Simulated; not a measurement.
# The cost of calculations on SrTe

The system is a periodic cell of composition SrTe. A relaxation of cell and atoms at the r²SCAN+rVV10 level (8 atoms, 4×4×4 k mesh) needed 63 s, on 2 threads of an AMD EPYC 7R13 (Zen 3). Every run below took under five minutes.

Starting cell: 8 atoms, edges of 6.606 Å, angles of 90°, 36.03 Å³ per atom. Relaxation of cell and atoms, run with an electronic-structure code. Settings: plane waves to 500 eV with PAW; a 4×4×4 k mesh; no spin polarisation. r²SCAN+rVV10 took 63 s on 2 threads of an AMD EPYC 7R13 (Zen 3). Result: relaxed volume 37.05 Å³/atom, gap 2.08 eV.

Starting cell: 8 atoms, space group P2_13, edges of 6.802 Å, angles of 90°, 39.34 Å³ per atom. Relaxation of cell and atoms, computed with an electronic-structure code. Settings: plane waves to 420 eV with PAW; a 3×3×3 k mesh; no spin polarisation. PBE took 25 s on 1 thread of an Intel Xeon 6975P-C (Granite Rapids). Result: relaxed volume 37.87 Å³/atom, gap 1.78 eV.

The r²SCAN+rVV10 run was launched with `dft run input.yaml --threads 2 --pin off --max-ram 18432MiB --backend cpu --events-out ev --progress --plain --runs-dir out`.

Times are wall-clock times, each measured once on a shared host, where other jobs can slow it. The program was a development build of December 2026, and later builds may differ in speed. Gaps are read on the k mesh, which can miss the band edges. The results hold for the settings shown, and need not be converged.
